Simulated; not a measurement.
# What HF and r²SCAN cost for CHLiSe

CHLiSe has 4 atoms, and is taken here as neutral and with spin multiplicity 1. A run at the r²SCAN-D4/def2-SVP level (60 basis functions) took 1.6 s, on 1 thread of an Arm Neoverse V1.

Neighbour distances: C–Se 1.73 Å, Li–Se 2.74 Å, Li–C 1.91 Å, Se–H 1.62 Å. Single points, computed with an electronic-structure code. Hardware for each run: 1 thread of an Arm Neoverse V1.
- r²SCAN-D4 (def2-SVP, 60 functions; no search from other starts): 1.6 s; energy −2447.27647 hartree
- HF (STO-3G, 29 functions): 0.20 s; energy −2418.67088 hartree

No ratio is drawn from the two times, since the runs differ in settings.

The r²SCAN-D4/def2-SVP run was launched with `dft run input.yaml --threads 1 --pin off --max-ram 2610MiB --events-out events.jsonl --progress --plain --runs-dir runs`.

Each time is the wall time of a single run on a shared host, where other jobs can slow it. The program was a development build of December 2026, and later builds may differ in speed. Unless noted, its times include a search for a lower state from other starts. The results hold for the settings shown, and need not be converged.
